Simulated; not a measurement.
# How long does r²SCAN take for SnH4OClF?

SnH4OClF has 8 atoms, and is taken here as neutral and with spin multiplicity 1. A geometry optimisation at the r²SCAN-D4/def2-SVP level (92 basis functions) needed 31 s, on 2 threads of an Arm Neoverse V1. Every run below took under a minute.

Neighbour distances at the start include: Sn–F 1.91 Å, Sn–O 1.97 Å, Sn–H 1.70 to 1.71 Å, Cl–H 1.33 Å. No bond of normal length joins SnH3OF and HCl, which come within 2.11 Å. Geometry optimisation, run with an electronic-structure code. Settings: def2-SVP (92 functions); core potential. r²SCAN-D4 took 31 s on 2 threads of an Arm Neoverse V1. Result: energy −851.68652 hartree, dipole 2.88 D.

Neighbour distances at the start include: Sn–F 1.90 Å, Sn–O 1.95 Å, Sn–H 1.69 Å, Cl–H 1.32 Å. No bond of normal length joins SnH3OF and HCl, which come within 2.12 Å. Geometry optimisation, computed with an electronic-structure code. Settings: def2-SVP (92 functions); core potential. HF took 32 s on 1 thread of an Intel Xeon 6975P-C (Granite Rapids). Result: energy −849.21868 hartree, dipole 3.08 D.

The r²SCAN-D4 run was launched with `dft run input.yaml --threads 2 --pin off --max-ram 3072MiB --backend cpu --events-out ev --progress --plain --runs-dir out`.

Each time is the wall time of a single run on a shared host, where other jobs can slow it. The program was a development build of December 2026, and later builds may differ in speed. Unless noted, its times include a search for a lower state from other starts. Results belong to these settings; their convergence is not shown here.
